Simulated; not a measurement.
# What PBE and CCSD(T) cost for Sb2As

Sb2As has 3 atoms, and is taken here with a charge of +1 and with spin multiplicity 1. A run at the CCSD(T)/def2-TZVPP level (148 basis functions) finished in 30 s, on 4 threads of an Intel Xeon at 2.5 GHz, building on an earlier run.

Neighbour distances: Sb–Sb 2.75 Å, Sb–As 2.55 Å. Single points, computed with an electronic-structure code. Settings: no search from other starts; core potential; started from an earlier run. Each run used 4 threads of an Intel Xeon at 2.5 GHz.

| Method | Basis | Energy (hartree) | Correlation energy (hartree) | HOMO–LUMO gap (eV) | Wall time | Notes |
| --- | --- | --- | --- | --- | --- | --- |
| LDA | def2-TZVP (148 functions) | −2712.18525 | – | 1.80 | 3.5 s |  |
| PBE-D4 | def2-TZVP (148 functions) | −2715.86016 | – | 1.86 | 3.8 s |  |
| r²SCAN-D4 | def2-TZVP (148 functions) | −2716.36147 | – | 2.10 | 6.5 s |  |
| HF | def2-TZVP (148 functions) | −2712.53159 | – | 8.09 | 7.0 s |  |
| HSE06-D4 | def2-TZVP (148 functions) | −2715.93020 | – | 2.70 | 8.1 s |  |
| PBE0-D4 | def2-TZVP (148 functions) | −2715.93066 | – | 3.44 | 6.5 s |  |
| r²SCAN0-D4 | def2-TZVP (148 functions) | −2716.28014 | – | 3.57 | 8.5 s |  |
| MP2 | def2-TZVP (148 functions) | −2713.44730 | −0.91567 | – | 12 s | 17 frozen orbitals |
| RPA@PBE | def2-TZVP (148 functions) | −2713.71872 | −1.23615 | – | 12 s | 17 frozen orbitals |
| CCSD(T) | def2-TZVPP (148 functions) | −2713.45025 | −0.91863 | – | 30 s | 17 frozen orbitals |

No ratio to PBE-D4/def2-TZVP is drawn for the higher levels, because of different settings or a start from an earlier run.

The CCSD(T)/def2-TZVPP run was launched with `dft run in.yaml --threads 4 --pin off --events-out ev --progress --plain --max-ram 3916MiB`.

Times are wall-clock times, each measured once on a shared host, where other jobs can slow it. The program was a development build of December 2026, and later builds may differ in speed. The results hold for the settings shown, and need not be converged.
